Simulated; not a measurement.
# CH4BNSi at 2 levels of theory: results, times and hardware

CH4BNSi (SMILES B[Si]#CN) has 8 atoms, and is taken here as neutral and with spin multiplicity 1. A geometry optimisation at the PBE0-D4/def2-TZVP level (154 basis functions) needed 1.8 min, on 2 threads of an Arm Neoverse V1.

Neighbour distances at the start include: Si–C 1.74 Å, B–Si 1.86 Å, C–N 1.34 Å, N–H 1.01 Å. Geometry optimisation, computed with an electronic-structure code. Settings: def2-TZVP (154 functions). PBE0-D4 took 1.8 min on 2 threads of an Arm Neoverse V1. Result: energy −409.34236 hartree, dipole 2.33 D.

Neighbour distances at the start include: Si–C 1.74 Å, B–Si 1.70 Å, C–N 1.42 Å, N–H 1.02 Å. Geometry optimisation, computed with an electronic-structure code. Settings: def2-SVP (80 functions). PBE-D4 took 34 s on 2 threads of an Intel Xeon 6975P-C (Granite Rapids). Result: energy −409.07454 hartree, dipole 2.67 D.

The PBE0-D4/def2-TZVP run was launched with `dft run in.yaml --threads 2 --pin off --events-out ev --progress --plain --max-ram 4352MiB`.

Times are wall-clock times, each measured once on a shared host, where other jobs can slow it. The times of the program are those of a development build of December 2026. Unless noted, its times include a search for a lower state from other starts. The results hold for the settings shown, and need not be converged.
